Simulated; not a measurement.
# The cost of calculations on CH3AlCl

CH3AlCl has 6 atoms, and is taken here as neutral and with spin multiplicity 2. A run at the CCSD(T)/def2-TZVPP level (157 basis functions) took 40 s, on 2 threads of an Arm Neoverse V2. Every run below took under a minute.

Neighbour distances: C–Cl 1.71 Å, Al–C 1.93 Å, Al–H 1.58 Å, C–H 1.09 Å. Single points, run with an electronic-structure code. Settings: def2-TZVPP (157 functions); unrestricted. Each one ran with 2 threads of an Arm Neoverse V2.
- PBE-D4: 2.0 s; energy −742.12600 hartree
- r²SCAN-D4: 4.9 s; energy −742.42466 hartree
- B3LYP-D4: 2.6 s; energy −742.55537 hartree
- PBE0-D4: 2.7 s; energy −742.19154 hartree
- ωB97M-V: 9.0 s; energy −742.43905 hartree
- CCSD(T) (11 frozen orbitals): 40 s; energy −741.48787 hartree, correlation energy −0.47277 hartree

No ratio to PBE-D4 is drawn for the higher levels, because of different settings or searches for a lower state.

The CCSD(T) run was launched with `dft run in.yaml --threads 2 --pin off --events-out ev --progress --plain --max-ram 4352MiB`.

Times are wall-clock times, each measured once on a shared host, where other jobs can slow it. The times of the program are those of a development build of December 2026. Unless noted, its times include a search for a lower state from other starts. Results belong to these settings; their convergence is not shown here.
